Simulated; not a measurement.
The cost of calculations on MnFeSn4

The system is a crystal of composition MnFeSn4. A run at the r²SCAN level (6 atoms, 8×8×8 k mesh) finished in 6.7 min, on 2 threads of an Arm Neoverse N1. Every run below took under ten minutes.

Cell: 6 atoms, space group I422, edges of 5.376, 5.450 and 5.450 Å, angles of 75.9°, 60.4° and 60.4°, 20.14 Å³ per atom. Single points with forces, stress, Bader charges, populations and fields on a grid, run with an electronic-structure code. Settings: plane waves to 500 eV with PAW; an 8×8×8 k mesh; spin-polarised. Each run used 2 threads of an Arm Neoverse N1.

Method  Gap (eV)  Pressure (GPa)  Largest force (eV/Å)  Net moment (μB)  Wall time
PBE     none      −1.7            0.013                 4.22             4.0 min
r²SCAN  none      −0.3            0.054                 5.11             6.7 min

No cost ratio is given, since the runs differ in settings.

The r²SCAN run was launched with:
    dft run input.yaml --threads 2 --pin off --max-ram 4096MiB --backend cpu --events-out ev --progress --plain --runs-dir out

Times are wall-clock times, each measured once on a host shared with other jobs, which makes it rough. The program was a development build of December 2026, and later builds may differ in speed. With spin, its times can include a search for a lower state. Results belong to these settings; their convergence is not shown here.
